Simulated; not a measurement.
The cost of calculations on C2H5BSi

C2H5BSi (SMILES [SiH2]=C1BC1) has 9 atoms, and is taken here as neutral and with spin multiplicity 1. A run at the CCSD(T)/def2-TZVPP level (205 basis functions) needed 66 s, on 2 threads of an Arm Neoverse V1. Every run below took under five minutes.

Neighbour distances include: Si–C 1.69 Å, C–C 1.51 Å, B–C 1.48 to 1.54 Å, Si–H 1.48 Å. Single points, run with an electronic-structure code. Settings: def2-TZVPP (205 functions). Each one ran with 2 threads of an Arm Neoverse V1.

Method     Energy (hartree)  Correlation energy (hartree)  HOMO–LUMO gap (eV)  Wall time  Notes
PBE-D4     −393.19961        –                             –                   2.9 s
r²SCAN-D4  −393.40152        –                             –                   5.5 s
B3LYP-D4   −393.53539        –                             –                   3.4 s
PBE0-D4    −393.24066        –                             4.42                3.3 s
ωB97M-V    −393.41494        –                             –                   11 s
CCSD(T)    −392.79365        −0.60504                      –                   66 s       8 frozen orbitals

On like hardware and at like settings, r²SCAN-D4 took about 1.9 times as long as PBE-D4, ωB97M-V about 3.8 times and CCSD(T) about 23 times.

The CCSD(T) run was launched with:
    dft run in.yaml --threads 2 --pin off --events-out ev --progress --plain --max-ram 4352MiB

Each time is the wall time of a single run on a host shared with other jobs, which makes it rough. The times of the program are those of a development build of December 2026. Unless noted, its times include a search for a lower state from other starts. The results hold for the settings shown, and need not be converged.
